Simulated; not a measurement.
# Rb8MgFe2O8 at 2 levels of theory: results, times and hardware

The system is a periodic cell of composition Rb8MgFe2O8. A run at the r²SCAN level (19 atoms, 4×4×3 k mesh) took 5.2 min, on 2 threads of an Arm Neoverse V2. Every run below took under ten minutes.

Cell: 19 atoms, space group P-1, edges of 6.921, 7.223 and 9.462 Å, angles of 75.3°, 80.6° and 63°, 21.43 Å³ per atom. Single points with forces, stress, populations and field gradients, computed with an electronic-structure code. Settings: a 4×4×3 k mesh; spin-polarised. Each one ran with 2 threads of an Arm Neoverse V2.

| Method | Basis | Gap (eV) | Pressure (GPa) | Largest force (eV/Å) | Net moment (μB) | Wall time | Notes |
| --- | --- | --- | --- | --- | --- | --- | --- |
| PBE | PAW, 420 eV | 1.11 | −0.6 | 0.250 | 0.00 | 4.4 min | also fields on a grid |
| r²SCAN | PAW, 500 eV | 1.81 | −2.5 | – | 10.00 | 5.2 min |  |

No ratio is drawn from the two times, since the runs differ in settings.

The r²SCAN run was launched with `dft run input.yaml --threads 2 --pin off --max-ram 5120MiB --backend cpu --events-out ev --progress --plain --runs-dir out`.

Times are wall-clock times, each measured once on a host shared with other jobs, which makes it rough. The times of the program are those of a development build of December 2026. With spin, its times can include a search for a lower state. Gaps are read on the k mesh, which can miss the band edges. The results hold for the settings shown, and need not be converged.
